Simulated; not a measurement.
# How long does CCSD(T) take for Na6O2?

Na6O2 has 8 atoms, and is taken here as neutral and with spin multiplicity 1. A run at the CCSD(T)/def2-SVP level (118 basis functions) finished in 33 s, on 4 threads of an Intel Xeon Platinum 8259CL (Cascade Lake), building on an earlier run. Every run below took under a minute.

Neighbour distances: Na–Na 2.64 to 3.92 Å, Na–O 2.01 to 2.19 Å. Single points, run with an electronic-structure code. Settings: no search from other starts; started from an earlier run. Hardware for each run: 4 threads of an Intel Xeon Platinum 8259CL (Cascade Lake).

| Method | Basis | Energy (hartree) | Correlation energy (hartree) | HOMO–LUMO gap (eV) | Dipole (D) | Wall time | Notes |
| --- | --- | --- | --- | --- | --- | --- | --- |
| PBE-D4 | def2-TZVP (254 functions) | −1123.55041 | – | 0.93 | 6.27 | 5.0 s | also forces |
| r²SCAN-D4 | def2-TZVP (254 functions) | −1124.13146 | – | 1.28 | – | 7.5 s |  |
| B3LYP-D4 | def2-TZVP (254 functions) | −1124.47849 | – | 1.54 | – | 7.0 s |  |
| PBE0-D4 | def2-TZVP (254 functions) | −1123.60764 | – | 1.87 | – | 8.5 s |  |
| r²SCANh-D4 | def2-TZVP (254 functions) | −1124.09774 | – | 1.62 | – | 11 s |  |
| MP2 | def2-TZVP (254 functions) | −1122.56354 | −1.59569 | – | – | 9.5 s | 8 frozen orbitals |
| CCSD(T) | def2-SVP (118 functions) | −1120.94440 | −0.50910 | – | – | 33 s | 8 frozen orbitals |

No ratio to PBE-D4/def2-TZVP is drawn for the higher levels, since the runs differ in settings.

The CCSD(T)/def2-SVP run was launched with `dft run in.yaml --threads 4 --pin off --events-out ev --progress --plain --max-ram 4787MiB`.

Each time is the wall time of a single run on a shared host, where other jobs can slow it. The program was a development build of December 2026, and later builds may differ in speed. Results belong to these settings; their convergence is not shown here.
